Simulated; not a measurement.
# The cost of calculations on Na5ZrO2

The system is a crystal of composition Na5ZrO2. A run at the r²SCAN level (8 atoms, 8×8×4 k mesh) took 55 s, on 1 thread of an Intel Xeon Platinum 8375C (Ice Lake). Every run below took under five minutes.

Cell: 8 atoms, space group P-4m2, edges of 4.189, 4.189 and 14.152 Å, angles of 90°, 31.04 Å³ per atom. Single points with forces and stress, computed with an electronic-structure code. Settings: an 8×8×4 k mesh; no spin polarisation. Hardware for each run: 1 thread of an Intel Xeon Platinum 8375C (Ice Lake).

| Method | Basis | Gap (eV) | Pressure (GPa) | Largest force (eV/Å) | Wall time | Notes |
| --- | --- | --- | --- | --- | --- | --- |
| PBE | PAW, 420 eV | none | 0.0 | 0.001 | 3.1 min | also bands on a path, DOS, Bader charges, populations and fields on a grid |
| r²SCAN | PAW, 500 eV | none | −0.5 | 0.097 | 55 s |  |

No ratio is drawn from the two times, since the runs differ in settings.

The r²SCAN run was launched with `dft run input.yaml --threads 1 --pin off --max-ram 2560MiB --backend cpu --events-out ev --progress --plain --runs-dir out`.

Each time is the wall time of a single run on a shared host, where other jobs can slow it. The times of the program are those of a development build of December 2026. Results belong to these settings; their convergence is not shown here.
